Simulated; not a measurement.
# The cost of calculations on C6H14S

C6H14S has 21 atoms, and is taken here with a charge of −1 and with spin multiplicity 2. A run at the ωB97/x2c-TZVPPall level (424 basis functions) finished in 9.0 s, on one NVIDIA H100 GPU and 2 threads of an AMD EPYC 7R13 (Zen 3). Every run below took under five minutes.

Neighbour distances: C–S 2.26 Å, C–C 1.90 Å. No bond of normal length joins its 19 pieces, which come within 1.36 Å. The geometry need not be a minimum. Single point, run with an electronic-structure code. Settings: x2c-TZVPPall (424 functions); unrestricted. ωB97 took 9.0 s on one NVIDIA H100 GPU and 2 threads of an AMD EPYC 7R13 (Zen 3). Result: energy −635.80226 hartree.

Another geometry was used too. Neighbour distances: C–S 1.73 to 1.76 Å, C–C 1.46 Å, C–H 1.05 Å. The geometry need not be a minimum. Single point, computed with an electronic-structure code. Settings: cc-pVDZ (172 functions); restricted open-shell. ωB97X-V took 74 s on 2 threads of an AMD EPYC 7R13 (Zen 3). Result: energy −634.96652 hartree.

The ωB97/x2c-TZVPPall run was launched with `dft run in.yaml --threads 2 --pin off --events-out ev --progress --plain --max-ram 22528MiB --backend cuda --devices 0, --max-vram 18GiB`.

Each time is the wall time of a single run on a host shared with other jobs, which makes it rough. Other jobs may have used the GPU too. The times of the program are those of a development build of December 2026. Unless noted, its times include a search for a lower state from other starts. The results hold for the settings shown, and need not be converged.
